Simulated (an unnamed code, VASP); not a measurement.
What PBE and HSE06 cost for YNBr

The system is a crystal of composition YNBr. A run at the HSE06 level (6 atoms, 3×4×1 k mesh) finished in 10 min in VASP, with 1 MPI rank on an Intel Xeon Platinum 8559C (Emerald Rapids).

Cell: 6 atoms, space group Pmmn, edges of 4.242, 3.618 and 9.001 Å, angles of 90°, 23.02 Å³ per atom. Single point with forces, stress and fields on a grid, run with VASP 6.6.1. Settings: plane waves to 520 eV with PAW (Br, N, Y_sv); a 3×4×1 k mesh; no spin polarisation. HSE06 took 10 min with 1 MPI rank on an Intel Xeon Platinum 8559C (Emerald Rapids). Result: no gap, pressure 14.0 GPa, largest force 3.634 eV/Å.

The forces show that the atoms are well away from equilibrium. The time of HSE06 includes a first step with PBE, which took 32 s.

The cell is the same as above. Single point with forces and stress, run with the unnamed code. Settings: plane waves to 420 eV with PAW; a 4×5×2 k mesh; no spin polarisation; PBE. Result: no gap, pressure 16.3 GPa, largest force 4.486 eV/Å.

The forces show that the atoms are well away from equilibrium.

Each step of the HSE06 run was launched with:
    mpirun -np 1 vasp_std > vasp.out

Times are wall-clock times, each measured once on a shared host, where other jobs can slow it. The 3×4×1 mesh is coarse, and a denser one would cost more. Results belong to these settings; their convergence is not shown here.
